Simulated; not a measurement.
# Cu8In7GaSe16: results and run times by method

The system is a periodic cell of composition Cu8In7GaSe16. A run at the HSE06 level (64 atoms, 1×1×1 k mesh) took 1.7 min, on one NVIDIA H100 GPU and 11 threads of an AMD EPYC 7R13 (Zen 3). Every run below took under five minutes.

Cell: 64 atoms, edges of 11.476, 11.468 and 11.541 Å, angles of 90°, 23.73 Å³ per atom. Single points with forces, populations and analysis of states, computed with an electronic-structure code. Settings: a 1×1×1 k mesh; no spin polarisation. Hardware for each run: one NVIDIA H100 GPU and 11 threads of an AMD EPYC 7R13 (Zen 3).

| Method | Basis | Gap (eV) | Largest force (eV/Å) | Wall time | Notes |
| --- | --- | --- | --- | --- | --- |
| PBE | PAW, 420 eV | none | 0.137 | 15 s |  |
| r²SCAN | PAW, 500 eV | 0.08 | 0.375 | 18 s | also fields on a grid |
| HSE06 | PAW, 420 eV | 0.84 | 0.648 | 1.7 min |  |

No ratio to PBE is drawn for r²SCAN or HSE06, because of different settings or a GPU on a shared host. HSE06 gives a gap of 0.84 eV where PBE gives none.

The HSE06 run was launched with `dft run in.yaml --threads 11 --pin off --max-ram 161500MiB --runs-dir r --events-out ev --progress --plain --backend cuda --devices 0, --max-vram 75GiB`.

Times are wall-clock times, each measured once on a host shared with other jobs, which makes it rough. Other jobs may have used the GPU too. The times of the program are those of a development build of December 2026. Gaps are read on the k mesh, which can miss the band edges. The 1×1×1 mesh is coarse, and a denser one would cost more. The results hold for the settings shown, and need not be converged.
